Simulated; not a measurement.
# The cost of calculations on HfSi71N96

The system is a supercell of composition HfSi71N96 with a charge of −1 per cell. A run at the HSE06 level (168 atoms, 1×1×1 k mesh) needed 23 min, on 8 threads of an Arm Neoverse V1, building on an earlier run.

Cell: 168 atoms, edges of 13.273, 13.273 and 11.705 Å, angles of 90°, 90° and 120°, 10.63 Å³ per atom. Single points with forces, computed with an electronic-structure code. Settings: spin-polarised; total moment held.

| Method | Basis | k mesh | Gap (eV) | Largest force (eV/Å) | Net moment (μB) | Wall time | Hardware | Notes |
| --- | --- | --- | --- | --- | --- | --- | --- | --- |
| PBE | PAW (an earlier set), 420 eV | 2×2×2 shifted | 0.90 | 0.100 | 1.00 | 49 s | 1 × NVIDIA H100 + 4 threads, AMD EPYC 7R13 (Zen 3) | started from an earlier run; also populations, field gradients and analysis of states |
| r²SCAN | PAW (an earlier set), 500 eV | 1×1×1 | 1.32 | 0.258 | 1.00 | 6.0 s | 1 × NVIDIA H100 + 4 threads, AMD EPYC 7R13 (Zen 3) |  |
| HSE06 | PAW (an earlier set), 420 eV | 1×1×1 | 1.80 | 0.316 | 1.00 | 23 min | 8 threads, Arm Neoverse V1 | started from an earlier run; also populations, field gradients and analysis of states |
| HSE06 | PAW (an earlier set), 420 eV | 1×1×1 | 1.80 | 0.316 | 1.00 | 76 s | 1 × NVIDIA H100 + 4 threads, AMD EPYC 7R13 (Zen 3) | started from an earlier run; also populations, field gradients and analysis of states |

No ratio to PBE is drawn for r²SCAN, HSE06 (CPU) or HSE06 (GPU), since the runs differ in hardware or settings.

The HSE06 (CPU) run was launched with `dft run input.yaml --threads 8 --pin off --max-ram 19783MiB --backend cpu --events-out ev --progress --plain --runs-dir out`.

Times are wall-clock times, each measured once on a host shared with other jobs, which makes it rough. Other jobs may have used the GPU too. The program was a development build of December 2026, and later builds may differ in speed. With spin, its times can include a search for a lower state. Gaps lie between the cell's highest filled and lowest empty level on the k mesh. The results hold for the settings shown, and need not be converged.
